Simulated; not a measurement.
# What PBE and r²SCAN cost for YAl3

The system is a crystal of composition YAl3. A relaxation of cell and atoms at the r²SCAN level (4 atoms, 16×16×16 k mesh) took 3.9 min, on 1 thread of a virtual AMD Turin (Zen 5). Every run below took under five minutes.

Starting cell: 4 atoms, space group I4/mmm, edges of 5.452 Å, angles of 135.6°, 135.6° and 64.7°, 19.59 Å³ per atom. Relaxations of cell and atoms, run with an electronic-structure code. Settings: a 16×16×16 k mesh; no spin polarisation.
- PBE (plane waves to 420 eV with PAW): 50 s on 1 thread of an Intel Xeon 6975P-C (Granite Rapids); relaxed volume 20.13 Å³/atom, no gap
- r²SCAN (plane waves to 500 eV with PAW): 3.9 min on 1 thread of a virtual AMD Turin (Zen 5); relaxed volume 19.93 Å³/atom, no gap

No ratio is drawn from the two times, since the runs differ in hardware and settings.

The r²SCAN run was launched with `dft run input.yaml --threads 1 --pin off --max-ram 3072MiB --backend cpu --events-out ev --progress --plain --runs-dir out`.

Each time is the wall time of a single run on a host shared with other jobs, which makes it rough. The times of the program are those of a development build of December 2026. Results belong to these settings; their convergence is not shown here.
